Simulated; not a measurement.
The cost of calculations on Pt3H6

Pt3H6 has 9 atoms, and is taken here with a charge of −1 and with spin multiplicity 2. A run at the PBE0-D4/def2-TZVPD level (183 basis functions) finished in 11 s, on 4 threads of an Arm Neoverse V1, building on an earlier run. Every run below took under a minute.

Neighbour distances: Pt–Pt 2.65 Å, Pt–H 1.55 Å. Single points, computed with an electronic-structure code. Settings: def2-TZVPD (183 functions); unrestricted; no search from other starts; core potential; started from an earlier run. Each one ran with 4 threads of an Arm Neoverse V1.

Method     Energy (hartree)  Wall time
PBE-D4     −361.90997        6.5 s
r²SCAN-D4  −361.92631        15 s
PBE0-D4    −361.71761        11 s

No ratio to PBE-D4 is drawn for r²SCAN-D4 or PBE0-D4, because of a start from an earlier run. The highest filled level lies above zero in at least one run, where the extra charge is then held only by the finite basis.

The PBE0-D4 run was launched with:
    dft run in.yaml --threads 4 --pin off --events-out ev --progress --plain --max-ram 3916MiB

Times are wall-clock times, each measured once on a shared host, where other jobs can slow it. The program was a development build of December 2026, and later builds may differ in speed. The results hold for the settings shown, and need not be converged.
